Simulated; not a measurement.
# What PBE0 and CCSD(T) cost for C4H3Li

C4H3Li has 8 atoms, and is taken here as neutral and with spin multiplicity 1. A run at the CCSD(T)/def2-TZVP level (156 basis functions) needed 54 s, on 2 threads of an Intel Xeon at 2.5 GHz (Skylake/Cascade Lake).

Neighbour distances: C–C 1.28 to 1.33 Å, Li–C 1.98 to 2.17 Å, C–H 1.08 to 1.09 Å. Single points, computed with an electronic-structure code. Each one ran with 2 threads of an Intel Xeon at 2.5 GHz (Skylake/Cascade Lake).
- PBE0 (def2-TZVPD, 192 functions; also forces): 13 s; energy −161.49350 hartree, HOMO–LUMO gap 4.55 eV, dipole 3.56 D
- CCSD(T) (def2-TZVP, 156 functions; 4 frozen orbitals): 54 s; energy −161.33158 hartree, correlation energy −0.72039 hartree

No cost ratio is given, since the runs differ in settings.

The CCSD(T)/def2-TZVP run was launched with `dft run input.yaml --threads 2 --pin off --max-ram 4350MiB --events-out events.jsonl --progress --plain --runs-dir runs`.

Times are wall-clock times, each measured once on a host shared with other jobs, which makes it rough. The program was a development build of December 2026, and later builds may differ in speed. Unless noted, its times include a search for a lower state from other starts. Results belong to these settings; their convergence is not shown here.
